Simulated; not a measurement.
# How long does r²SCAN50 take for Si2H4OClF?

Si2H4OClF (SMILES F[SiH](Cl)O[SiH3]) has 9 atoms, and is taken here as neutral and with spin multiplicity 3, which need not be its ground state. A run at the r²SCAN50/6-31++G** level (126 basis functions) took 24 s, on 4 threads of an Arm Neoverse V2. Every run below took under a minute.

Neighbour distances: Si–Cl 2.04 Å, Si–F 1.58 Å, Si–O 1.60 to 1.65 Å, Si–H 1.47 to 1.48 Å. Single points, run with an electronic-structure code. Each run used 4 threads of an Arm Neoverse V2.
- B97 (cc-pVDZ, 102 functions; restricted open-shell; no search from other starts): 6.0 s; energy −1216.35228 hartree
- r²SCAN50 (6-31++G**, 126 functions; unrestricted; density fitting): 24 s; energy −1216.27410 hartree

No ratio is drawn from the two times, since the runs differ in settings.

The r²SCAN50/6-31++G** run was launched with `dft run in.yaml --threads 4 --pin off --events-out ev --progress --plain --max-ram 10444MiB`.

Each time is the wall time of a single run on a shared host, where other jobs can slow it. The program was a development build of December 2026, and later builds may differ in speed. Unless noted, its times include a search for a lower state from other starts. The results hold for the settings shown, and need not be converged.
